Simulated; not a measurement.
# What PBE and B3LYP cost for C28H28MoN4O

C28H28MoN4O has 62 atoms, and is taken here as neutral and with spin multiplicity 1. A run at the B3LYP-D4/def2-SVP level (633 basis functions) needed 5.5 s, on one NVIDIA H100 GPU and 2 threads of an AMD EPYC 7R13 (Zen 3), building on an earlier run. Every run below took under a minute.

Neighbour distances include: Mo–O 1.68 Å, Mo–N 2.11 to 2.15 Å, C–N 1.38 to 1.39 Å, C–C 1.38 to 1.50 Å. Single points, computed with an electronic-structure code. Each run used one NVIDIA H100 GPU and 2 threads of an AMD EPYC 7R13 (Zen 3).

| Method | Basis | Energy (hartree) | HOMO–LUMO gap (eV) | Dipole (D) | Wall time | Notes |
| --- | --- | --- | --- | --- | --- | --- |
| PBE-D4 | def2-SVP (633 functions) | −1443.96031 | 0.29 | 2.65 | 7.5 s | no search from other starts; density fitting; core potential; started from an earlier run; also forces |
| B97M-V | def2-SVP (633 functions) | −1445.52517 | 0.46 | – | 11 s | no search from other starts; density fitting; core potential; started from an earlier run |
| r²SCAN-D4 | def2-SVP (633 functions) | −1444.81737 | 0.38 | 2.89 | 9.0 s | no search from other starts; density fitting; core potential; started from an earlier run; also forces |
| HF | STO-3G (220 functions) | −5288.69756 | 6.95 | – | 3.6 s | no search from other starts |
| B3LYP-D4 | def2-SVP (633 functions) | −1445.68602 | 1.58 | – | 5.5 s | no search from other starts; density fitting; core potential; started from an earlier run |
| BHLYP-D4 | def2-SVP (633 functions) | −1444.62726 | 4.04 | – | 6.0 s | no search from other starts; density fitting; core potential; started from an earlier run |
| PBE0-D4 | def2-SVP (633 functions) | −1444.00338 | 1.89 | – | 4.3 s | no search from other starts; density fitting; core potential; started from an earlier run |
| B2PLYP | STO-3G (220 functions) | −5296.52815 | – | – | 19 s | 47 frozen orbitals; also forces |

No ratio to PBE-D4/def2-SVP is drawn for the higher levels, because of different settings or a start from an earlier run.

The B3LYP-D4/def2-SVP run was launched with `dft run in.yaml --threads 2 --pin off --events-out ev --progress --plain --max-ram 22528MiB --backend cuda --devices 0, --max-vram 18GiB`.

Each time is the wall time of a single run on a shared host, where other jobs can slow it. Other jobs may have used the GPU too. The times of the program are those of a development build of December 2026. Unless noted, its times include a search for a lower state from other starts. Results belong to these settings; their convergence is not shown here.
